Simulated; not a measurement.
The cost of calculations on Be3ZnO4

The system is a crystal of composition Be3ZnO4. A run at the r²SCAN level (8 atoms, 8×8×4 k mesh) finished in 65 s, on 1 thread of an Intel Xeon at 2.5 GHz (Skylake/Cascade Lake), building on an earlier run.

Cell: 8 atoms, space group P-4m2, edges of 2.807, 2.807 and 8.256 Å, angles of 90°, 8.13 Å³ per atom. Single points, run with an electronic-structure code. Settings: no spin polarisation. Each one ran with 1 thread of an Intel Xeon at 2.5 GHz (Skylake/Cascade Lake).

Method  Basis        k mesh  Gap (eV)  Pressure (GPa)  Largest force (eV/Å)  Wall time  Notes
PBE     PAW, 420 eV  6×6×2   3.38      0.0             0.004                 6.9 s      also forces and stress
PBEsol  PAW, 420 eV  8×8×4   3.29      −5.3            0.200                 4.0 min    also forces, stress, bands on a path, DOS, Bader charges, populations and fields on a grid
r²SCAN  PAW, 500 eV  8×8×4   3.93      –               –                     65 s       started from an earlier run; also bands on a path

No ratio to PBE is drawn for r²SCAN, since the runs differ in settings.

The r²SCAN run was launched with:
    dft run input.yaml --threads 1 --pin off --max-ram 2560MiB --backend cpu --events-out ev --progress --plain --runs-dir out

Each time is the wall time of a single run on a shared host, where other jobs can slow it. The program was a development build of December 2026, and later builds may differ in speed. Gaps are read on the k mesh, which can miss the band edges. The results hold for the settings shown, and need not be converged.
